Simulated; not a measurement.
# How long does CCSD(T) take for C2H5Se?

C2H5Se has 8 atoms, and is taken here with a charge of +1 and with spin multiplicity 1. A run at the CCSD(T)/def2-TZVPP level (180 basis functions) took 62 s, on 2 threads of an Arm Neoverse V2. Every run below took under five minutes.

Neighbour distances: C–Se 1.95 Å, C–C 1.43 Å, Se–H 1.47 to 1.49 Å, C–H 1.09 to 1.13 Å. Single points, run with an electronic-structure code. Settings: def2-TZVPP (180 functions). Hardware for each run: 2 threads of an Arm Neoverse V2.

| Method | Energy (hartree) | Correlation energy (hartree) | HOMO–LUMO gap (eV) | Wall time | Notes |
| --- | --- | --- | --- | --- | --- |
| PBE-D4 | −2479.90048 | – | – | 1.9 s |  |
| r²SCAN-D4 | −2480.30345 | – | – | 3.9 s |  |
| B3LYP-D4 | −2480.41284 | – | – | 2.6 s |  |
| PBE0-D4 | −2479.98299 | – | 4.17 | 2.8 s |  |
| ωB97M-V | −2480.17907 | – | – | 9.5 s |  |
| CCSD(T) | −2478.75354 | −0.64849 | – | 62 s | 11 frozen orbitals |

With matching settings and hardware, r²SCAN-D4 took about 2.1 times as long as PBE-D4, ωB97M-V about 5.0 times and CCSD(T) about 32 times.

The CCSD(T) run was launched with `dft run in.yaml --threads 2 --pin off --events-out ev --progress --plain --max-ram 4352MiB`.

Times are wall-clock times, each measured once on a shared host, where other jobs can slow it. The program was a development build of December 2026, and later builds may differ in speed. Unless noted, its times include a search for a lower state from other starts. Results belong to these settings; their convergence is not shown here.
